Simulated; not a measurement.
# GaH2Cl2F at 2 levels of theory: results, times and hardware

GaH2Cl2F has 6 atoms, and is taken here as neutral and with spin multiplicity 1. A geometry optimisation at the PBE0-D4/def2-SVP level (92 basis functions) finished in 21 s, on 2 threads of an Arm Neoverse V2. Every run below took under a minute.

Neighbour distances at the start: Ga–Cl 2.11 Å, Ga–F 1.72 Å, H–H 0.72 Å. No bond of normal length joins GaCl2F and H2, which come within 2.13 Å. Geometry optimisation, run with an electronic-structure code. Settings: def2-SVP (92 functions). PBE0-D4 took 21 s on 2 threads of an Arm Neoverse V2. Result: energy −2945.15812 hartree, dipole 1.28 D.

Neighbour distances at the start: Ga–Cl 2.09 Å, Ga–F 1.76 Å, H–H 0.72 Å. No bond of normal length joins GaCl2F and H2, which come within 2.18 Å. Geometry optimisation, run with an electronic-structure code. Settings: def2-SVP (92 functions); unrestricted. LDA took 15 s on 2 threads of an Arm Neoverse V1. Result: energy −2939.13851 hartree, dipole 1.54 D.

The PBE0-D4 run was launched with `dft run input.yaml --threads 2 --pin off --max-ram 3072MiB --backend cpu --events-out ev --progress --plain --runs-dir out`.

Times are wall-clock times, each measured once on a host shared with other jobs, which makes it rough. The times of the program are those of a development build of December 2026. Unless noted, its times include a search for a lower state from other starts. The results hold for the settings shown, and need not be converged.
